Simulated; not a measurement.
# What PBE and r²SCAN cost for Na2Tl

The system is a periodic cell of composition Na2Tl. A relaxation of cell and atoms at the r²SCAN level (24 atoms, 4×4×3 k mesh) needed 5.2 min, on 6 threads of an Intel Xeon Platinum 8375C (Ice Lake). Every run below took under ten minutes.

Starting cell: 24 atoms, space group C222_1, edges of 8.262, 8.262 and 11.693 Å, angles of 90°, 90° and 115°, 30.14 Å³ per atom. Relaxation of cell and atoms, computed with an electronic-structure code. Settings: plane waves to 500 eV with PAW (an earlier set); a 4×4×3 k mesh; no spin polarisation. r²SCAN took 5.2 min on 6 threads of an Intel Xeon Platinum 8375C (Ice Lake). Result: relaxed volume 29.82 Å³/atom, no gap.

Starting cell: 24 atoms, space group C222_1, edges of 8.232, 8.232 and 11.548 Å, angles of 90°, 90° and 114.9°, 29.59 Å³ per atom. Relaxation of cell and atoms, computed with an electronic-structure code. Settings: plane waves to 420 eV with PAW; a 6×6×4 k mesh; no spin polarisation. PBE took 6.1 min on 8 threads of an Arm Neoverse V1. Result: relaxed volume 31.27 Å³/atom, no gap.

The r²SCAN run was launched with `dft run input.yaml --threads 6 --pin off --max-ram 14336MiB --backend cpu --events-out ev --progress --plain --runs-dir out`.

Each time is the wall time of a single run on a shared host, where other jobs can slow it. The times of the program are those of a development build of December 2026. Results belong to these settings; their convergence is not shown here.
